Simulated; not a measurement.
# The cost of calculations on GaSnGeH3O

GaSnGeH3O has 7 atoms, and is taken here as neutral and with spin multiplicity 1. A run at the r²SCAN-D4/def2-SVP level (119 basis functions) needed 2.8 s, on 2 threads of an Arm Neoverse V1. Every run below took under ten seconds.

Neighbour distances include: Sn–O 2.43 Å, Ge–O 1.76 Å, Ga–O 1.92 Å, Sn–H 1.81 to 1.82 Å. Single points, computed with an electronic-structure code. Each one ran with 2 threads of an Arm Neoverse V1.
- r²SCAN-D4 (def2-SVP, 119 functions; no search from other starts; core potential): 2.8 s; energy −4292.65378 hartree
- HF (STO-3G, 71 functions): 8.4 s; energy −9991.39835 hartree

No cost ratio is given, since the runs differ in settings.

The r²SCAN-D4/def2-SVP run was launched with `dft run input.yaml --threads 2 --pin off --max-ram 4350MiB --events-out events.jsonl --progress --plain --runs-dir runs`.

Times are wall-clock times, each measured once on a host shared with other jobs, which makes it rough. The program was a development build of December 2026, and later builds may differ in speed. Unless noted, its times include a search for a lower state from other starts. Results belong to these settings; their convergence is not shown here.
